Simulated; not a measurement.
# CH3FGaS: results and run times by method

CH3FGaS (SMILES C[S][Ga+][F]) has 7 atoms, and is taken here with a charge of +1 and with spin multiplicity 3, which need not be its ground state. A run at the PBE0/def2-TZVPD level (204 basis functions) needed 7.8 s, on 2 threads of an Intel Xeon 6975P-C (Granite Rapids). Every run below took under ten seconds.

Neighbour distances: Ga–S 2.14 Å, Ga–F 1.70 Å, C–S 1.87 Å, C–H 1.09 Å. Single point, computed with an electronic-structure code. Settings: def2-TZVPD (204 functions); unrestricted. PBE0 took 7.8 s on 2 threads of an Intel Xeon 6975P-C (Granite Rapids). Result: energy −2461.99254 hartree.

Another geometry was used too. Neighbour distances: Ga–S 2.30 Å, Ga–F 1.73 Å, C–S 1.80 Å, C–H 1.09 Å. Single point, run with an electronic-structure code. Settings: def2-SVP (93 functions); unrestricted; no search from other starts. r²SCAN-D4 took 1.8 s on 2 threads of an Intel Xeon 6975P-C (Granite Rapids). Result: energy −2461.89378 hartree.

The PBE0/def2-TZVPD run was launched with `dft run input.yaml --threads 2 --pin off --max-ram 4350MiB --events-out events.jsonl --progress --plain --runs-dir runs`.

Each time is the wall time of a single run on a host shared with other jobs, which makes it rough. The program was a development build of December 2026, and later builds may differ in speed. Unless noted, its times include a search for a lower state from other starts. The results hold for the settings shown, and need not be converged.
